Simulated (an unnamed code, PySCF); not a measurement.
# C5H4ClN: results and run times by method

C5H4ClN (SMILES Clc1cccnc1) has 11 atoms, and is taken here as neutral and with spin multiplicity 1.

Neighbour distances: C–Cl 1.72 Å, C–N 1.32 to 1.33 Å, C–C 1.38 to 1.39 Å, C–H 1.08 to 1.09 Å. Single points, run with the unnamed code. Hardware for each run: 4 threads of an Intel Xeon Platinum 8259CL (Cascade Lake).

| Method | Basis | Energy (hartree) | Wall time | Notes |
| --- | --- | --- | --- | --- |
| LDA | def2-TZVPP | −704.29865 | 1.9 s |  |
| PBE-D4 | def2-TZVPP | −707.50469 | 3.0 s |  |
| r²SCAN-D4 | def2-TZVPP | −707.82020 | 4.9 s |  |
| B3LYP-D4 | def2-TZVPP | −708.02456 | 4.9 s |  |
| PBE0-D4 | def2-SVP (122 functions) | −707.12740 | 1.4 s |  |
| ωB97M-V | def2-TZVPP | −707.87589 | 11 s |  |
| B2PLYP | def2-TZVPP | −707.64886 | 9.7 s | 11 frozen orbitals |

With matching settings and hardware, r²SCAN-D4/def2-TZVPP took about 1.6 times as long as PBE-D4/def2-TZVPP, ωB97M-V/def2-TZVPP about 3.6 times and B2PLYP/def2-TZVPP about 3.2 times. No ratio to PBE-D4/def2-TZVPP is drawn for PBE0-D4/def2-SVP, since the runs differ in settings.

Neighbour distances: C–Cl 1.72 Å, C–N 1.32 to 1.33 Å, C–C 1.38 to 1.39 Å, C–H 1.08 to 1.09 Å. NMR calculations, computed with PySCF 2.14.0 (with in-house routines). Settings: pcSseg-2 (315 functions); density fitting. Hardware for each run: 1 thread of an Arm Neoverse V2.

| Method | Mean C shielding (ppm) | Mean H shielding (ppm) | HOMO–LUMO gap (eV) |
| --- | --- | --- | --- |
| KT3 | 46.1 | 23.68 | 4.37 |
| ωB97X-D | 35.9 | 23.35 | 9.85 |

On like hardware and at like settings, ωB97X-D took about as long as KT3.

The B2PLYP/def2-TZVPP run was launched with `dft run input.yaml --threads 4 --pin off --max-ram 10240MiB --backend cpu --events-out ev --progress --plain --runs-dir out`.

Times are wall-clock times, each measured once on a shared host, where other jobs can slow it. The unnamed code was a development build of December 2026, and later builds may differ in speed. Unless noted, its times include a search for a lower state from other starts. The results hold for the settings shown, and need not be converged.
